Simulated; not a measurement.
# Hg3AsS4Cl at 5 levels of theory: results, times and hardware

The system is a crystal of composition Hg3AsS4Cl. A run at the HSE06 level (18 atoms, 3×3×2 k mesh) finished in 84 s, on one NVIDIA H100 GPU and 4 threads of an AMD EPYC 7R13 (Zen 3). Every run below took under five minutes.

Cell: 18 atoms, space group P6_3mc, edges of 7.485, 7.485 and 8.936 Å, angles of 90°, 90° and 120°, 24.09 Å³ per atom. Single points with forces, stress and bands on a path, run with an electronic-structure code. Settings: no spin polarisation. Each run used one NVIDIA H100 GPU and 4 threads of an AMD EPYC 7R13 (Zen 3).
- PBE (plane waves to 420 eV with PAW; 6×6×4 mesh; also fields on a grid): 13 s; gap 1.40 eV, pressure 2.8 GPa, largest force 0.295 eV/Å
- r²SCAN (plane waves to 500 eV with PAW; 6×6×4 mesh): 10 s; gap 1.69 eV, pressure 1.0 GPa, largest force 0.064 eV/Å
- HSE06 (plane waves to 420 eV with PAW; 3×3×2 mesh; also fields on a grid): 84 s; gap 2.32 eV, pressure 0.9 GPa, largest force 0.290 eV/Å
- PBE0 (plane waves to 420 eV with PAW; 3×3×2 mesh): 75 s; gap 2.99 eV, pressure 0.7 GPa, largest force 0.308 eV/Å

No ratio to PBE is drawn for r²SCAN, HSE06 or PBE0, since the runs differ in settings.

Starting cell: 18 atoms, space group P6_3mc, edges of 7.515, 7.515 and 8.851 Å, angles of 90°, 90° and 120°, 24.05 Å³ per atom. Relaxation of cell and atoms, run with an electronic-structure code. Further output: fields on a grid. Settings: plane waves to 500 eV with PAW; a 6×6×4 k mesh; no spin polarisation. r²SCAN+rVV10 took 34 s on one NVIDIA H100 GPU and 4 threads of an AMD EPYC 7R13 (Zen 3). Result: relaxed volume 24.09 Å³/atom, gap 1.66 eV.

Times are wall-clock times, each measured once on a host shared with other jobs, which makes it rough. Other jobs may have used the GPU too. The times of the program are those of a development build of December 2026. Gaps are read on the k mesh, which can miss the band edges. Results belong to these settings; their convergence is not shown here.
